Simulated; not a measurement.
How long does CCSD(T) take for SnNH7Se?

SnNH7Se has 10 atoms, and is taken here as neutral and with spin multiplicity 1. A run at the CCSD(T)/def2-TZVPP level (227 basis functions) finished in 57 s, on 8 threads of a virtual AMD Turin.

Neighbour distances: Sn–Se 2.53 Å, Sn–H 1.70 to 1.72 Å, Se–H 1.47 Å, N–H 1.01 Å. No bond of normal length joins SnH4Se and NH3, which come within 3.03 Å. Single points, computed with an electronic-structure code. Settings: core potential. Each run used 8 threads of a virtual AMD Turin.

Method     Basis                       Energy (hartree)  Correlation energy (hartree)  HOMO–LUMO gap (eV)  Wall time  Notes
LDA        def2-TZVPP (227 functions)  −2670.57483       –                             –                   1.2 s
PBE-D4     def2-TZVPP (227 functions)  −2674.41184       –                             –                   1.7 s
B97M-V     def2-TZVPP (227 functions)  −2674.41122       –                             –                   4.2 s
r²SCAN-D4  def2-TZVPP (227 functions)  −2674.88786       –                             –                   2.3 s
B3LYP-D4   def2-TZVPP (227 functions)  −2674.98244       –                             –                   1.8 s
PBE0-D4    def2-TZVPP (227 functions)  −2674.50909       –                             6.16                2.5 s
ωB97M-V    def2-TZVPP (227 functions)  −2674.62391       –                             –                   3.8 s
B2PLYP     def2-TZVPP (227 functions)  −2674.20938       –                             –                   3.5 s      14 frozen orbitals
MP2        def2-QZVPP (438 functions)  −2673.19598       −1.38718                      –                   10 s       14 frozen orbitals
RPA@PBE    def2-TZVPP (227 functions)  −2673.03669       −1.33192                      –                   3.6 s      14 frozen orbitals
CCSD(T)    def2-TZVPP (227 functions)  −2672.66705       −0.91055                      –                   57 s       14 frozen orbitals

At the same numerical settings on the same kind of machine, B2PLYP/def2-TZVPP took about 2.1 times as long as PBE-D4/def2-TZVPP, RPA@PBE/def2-TZVPP about 2.2 times and CCSD(T)/def2-TZVPP about 34 times. No ratio to PBE-D4/def2-TZVPP is drawn for PBE0-D4/def2-TZVPP or MP2/def2-QZVPP, because of different settings or possibly different loads on the hosts.

The CCSD(T)/def2-TZVPP run was launched with:
    dft run in.yaml --threads 8 --pin off --events-out ev --progress --plain --max-ram 19148MiB

Times are wall-clock times, each measured once on a shared host, where other jobs can slow it. The program was a development build of December 2026, and later builds may differ in speed. Unless noted, its times include a search for a lower state from other starts. Results belong to these settings; their convergence is not shown here.
